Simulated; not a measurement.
# How long does r²SCAN take for Mn3Si?

The system is a crystal of composition Mn3Si. A relaxation of cell and atoms at the r²SCAN level (4 atoms, 6×6×6 k mesh) finished in 68 s, on 1 thread of a virtual AMD Turin (Zen 5). Every run below took under five minutes.

Starting cell: 4 atoms, space group Pm-3m, edges of 3.526 Å, angles of 90°, 10.96 Å³ per atom. Relaxations of cell and atoms, computed with an electronic-structure code. Further output: populations. Settings: a 6×6×6 k mesh; spin-polarised.

| Method | Basis | Relaxed volume (Å³/atom) | Gap (eV) | Net moment (μB) | Wall time | Hardware |
| --- | --- | --- | --- | --- | --- | --- |
| PBE | PAW, 420 eV | 11.50 | none | 5.05 | 7.8 s | 1 thread, Intel Xeon 6975P-C (Granite Rapids) |
| r²SCAN | PAW, 500 eV | 12.55 | none | 8.59 | 68 s | 1 thread, virtual AMD Turin (Zen 5) |

No cost ratio is given, since the runs differ in hardware and settings.

The r²SCAN run was launched with `dft run input.yaml --threads 1 --pin off --max-ram 3072MiB --backend cpu --events-out ev --progress --plain --runs-dir out`.

Times are wall-clock times, each measured once on a host shared with other jobs, which makes it rough. The program was a development build of December 2026, and later builds may differ in speed. Some runs may not have reached the lowest state. The results hold for the settings shown, and need not be converged.
